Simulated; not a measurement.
# Timings for C2BF2LiO4: PBE, PBE0 and more

C2BF2LiO4 has 10 atoms, and is taken here as neutral and with spin multiplicity 1. A geometry optimisation at the PBE0-D4/def2-TZVPP level (298 basis functions) needed 1.8 min, on 4 threads of an Arm Neoverse N1. Every run below took under five minutes.

Neighbour distances at the start include: C–O 1.25 to 1.28 Å, B–F 1.36 Å, B–O 1.57 Å, C–C 1.54 Å. Geometry optimisations, computed with an electronic-structure code.
- PBE-D4 (def2-SVP, 135 functions): 13 s on 4 threads of an Intel Xeon Platinum 8259CL (Cascade Lake); energy −608.40141 hartree, dipole 8.60 D
- HF (6-31G*, 150 functions): 20 s on 4 threads of an Intel Xeon Platinum 8259CL (Cascade Lake); energy −606.52463 hartree, dipole 9.22 D
- PBE0-D4 (def2-TZVPP, 298 functions): 1.8 min on 4 threads of an Arm Neoverse N1; energy −609.10125 hartree, dipole 8.87 D

No ratio to PBE-D4/def2-SVP is drawn for PBE0-D4/def2-TZVPP, since the runs differ in hardware and settings.

The PBE0-D4/def2-TZVPP run was launched with `dft run input.yaml --threads 4 --pin off --max-ram 10240MiB --backend cpu --events-out ev --progress --plain --runs-dir out`.

Times are wall-clock times, each measured once on a shared host, where other jobs can slow it. The program was a development build of December 2026, and later builds may differ in speed. Unless noted, its times include a search for a lower state from other starts. Results belong to these settings; their convergence is not shown here.
